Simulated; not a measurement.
# The cost of calculations on C4H6BBrSi

C4H6BBrSi (SMILES BC1=CC=C[SiH]1Br) has 13 atoms, and is taken here as neutral and with spin multiplicity 1. A run at the CCSD(T)/def2-SVP level (150 basis functions) needed 83 s, on 2 threads of an Arm Neoverse V2. Every run below took under five minutes.

Neighbour distances include: Si–Br 2.23 Å, Si–C 1.88 Å, C–C 1.36 to 1.47 Å, B–C 1.53 Å. Single points, computed with an electronic-structure code. Each one ran with 2 threads of an Arm Neoverse V2.
- MP2 (def2-TZVPP, 329 functions; 19 frozen orbitals): 22 s; energy −3042.19552 hartree, correlation energy −1.11044 hartree
- CCSD(T) (def2-SVP, 150 functions; 19 frozen orbitals): 83 s; energy −3041.47575 hartree, correlation energy −1.00648 hartree

No ratio is drawn from the two times, since the runs differ in settings.

Another geometry was used too. Neighbour distances include: Si–Br 2.23 Å, Si–C 1.89 Å, C–C 1.34 to 1.45 Å, B–C 1.53 Å. Single point, computed with an electronic-structure code. Settings: def2-SVP (150 functions); no search from other starts. r²SCAN-D4 took 4.5 s on 2 threads of an Arm Neoverse V2. Result: energy −3043.84867 hartree, HOMO–LUMO gap 3.03 eV.

The CCSD(T)/def2-SVP run was launched with `dft run input.yaml --threads 2 --pin off --max-ram 5220MiB --events-out events.jsonl --progress --plain --runs-dir runs`.

Times are wall-clock times, each measured once on a host shared with other jobs, which makes it rough. The times of the program are those of a development build of December 2026. Unless noted, its times include a search for a lower state from other starts. Results belong to these settings; their convergence is not shown here.
